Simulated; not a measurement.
# The cost of calculations on K2ZrF6

The system is a crystal of composition K2ZrF6. A run at the HSE06 level (18 atoms, 4×4×2 k mesh) finished in 43 s, on one NVIDIA H100 GPU and 4 threads of an AMD EPYC 7R13 (Zen 3). Every run below took under a minute.

Cell: 18 atoms, space group C2/c, edges of 6.564, 6.564 and 6.934 Å, angles of 90.5°, 90.5° and 120.1°, 14.35 Å³ per atom. Single points with forces, stress and bands on a path, computed with an electronic-structure code. Settings: no spin polarisation. Each run used one NVIDIA H100 GPU and 4 threads of an AMD EPYC 7R13 (Zen 3).
- PBE (plane waves to 420 eV with PAW; 4×4×4 mesh): 4.4 s; gap 5.83 eV, pressure 3.4 GPa, largest force 0.165 eV/Å
- r²SCAN (plane waves to 500 eV with PAW; 4×4×4 mesh): 3.8 s; gap 6.42 eV, pressure 0.0 GPa, largest force 0.002 eV/Å
- HSE06 (plane waves to 420 eV with PAW; 4×4×2 mesh): 43 s; gap 8.00 eV, pressure 0.5 GPa, largest force 0.198 eV/Å
- PBE0 (plane waves to 420 eV with PAW; 4×4×2 mesh): 47 s; gap 8.79 eV, pressure 0.5 GPa, largest force 0.193 eV/Å

No ratio to PBE is drawn for r²SCAN, HSE06 or PBE0, since the runs differ in settings.

Starting cell: 18 atoms, space group C2/c, edges of 6.597, 6.597 and 6.942 Å, angles of 90.3°, 90.3° and 120.3°, 14.49 Å³ per atom. Relaxation of cell and atoms, run with an electronic-structure code. Settings: plane waves to 500 eV with PAW (an earlier set); a 2×2×2 k mesh; no spin polarisation. r²SCAN took 15 s on 6 threads of an AMD EPYC 9R45 (Zen 5). Result: relaxed volume 14.37 Å³/atom, gap 6.42 eV.

The r²SCAN (relaxation) run was launched with `dft run input.yaml --threads 6 --pin off --max-ram 14336MiB --backend cpu --events-out ev --progress --plain --runs-dir out`.

Each time is the wall time of a single run on a host shared with other jobs, which makes it rough. Other jobs may have used the GPU too. The times of the program are those of a development build of December 2026. Gaps are read on the k mesh, which can miss the band edges. The results hold for the settings shown, and need not be converged.
